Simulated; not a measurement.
# LiSi3 at 11 levels of theory: results, times and hardware

LiSi3 has 4 atoms, and is taken here with a charge of −1 and with spin multiplicity 5, which need not be its ground state. A run at the CCSD(T)/def2-TZVPPD level (166 basis functions) finished in 35 s, on 4 threads of an Arm Neoverse V1, building on an earlier run. Every run below took under a minute.

Neighbour distances: Si–Si 2.38 Å, Li–Si 2.54 Å. Single points, computed with an electronic-structure code. Settings: unrestricted; no search from other starts. Each run used 4 threads of an Arm Neoverse V1.

| Method | Basis | Energy (hartree) | Correlation energy (hartree) | Wall time | Notes |
| --- | --- | --- | --- | --- | --- |
| PBE-D4 | def2-TZVPD (146 functions) | −875.50856 | – | 2.5 s | started from an earlier run |
| revPBE-D4 | def2-TZVPD (146 functions) | −875.79966 | – | 2.8 s | started from an earlier run |
| r²SCAN-D4 | def2-TZVPD (146 functions) | −875.87284 | – | 7.0 s | started from an earlier run |
| HF | 6-31G (48 functions) | −874.02769 | – | 0.55 s |  |
| B3LYP-D4 | def2-TZVPD (146 functions) | −876.01309 | – | 3.4 s | started from an earlier run |
| PBE0-D4 | def2-TZVPD (146 functions) | −875.57971 | – | 3.5 s | started from an earlier run |
| ωB97X-V | def2-TZVPD (146 functions) | −875.77433 | – | 14 s | started from an earlier run |
| PBE-QIDH | def2-TZVPD (146 functions) | −875.30377 | – | 6.5 s | 15 frozen orbitals; started from an earlier run |
| MP2 | def2-TZVPD (146 functions) | −874.52469 | −0.35474 | 1.8 s | 15 frozen orbitals; started from an earlier run |
| RPA@PBE | def2-TZVPD (146 functions) | −874.77655 | −0.64577 | 3.3 s | 15 frozen orbitals; started from an earlier run |
| CCSD(T) | def2-TZVPPD (166 functions) | −874.58886 | −0.41836 | 35 s | 15 frozen orbitals; started from an earlier run |

No ratio to PBE-D4/def2-TZVPD is drawn for the higher levels, because of different settings or a start from an earlier run. The highest filled level lies above zero in at least one run, where the extra charge is then held only by the finite basis.

The CCSD(T)/def2-TZVPPD run was launched with `dft run in.yaml --threads 4 --pin off --events-out ev --progress --plain --max-ram 3916MiB`.

Times are wall-clock times, each measured once on a host shared with other jobs, which makes it rough. The times of the program are those of a development build of December 2026. Results belong to these settings; their convergence is not shown here.
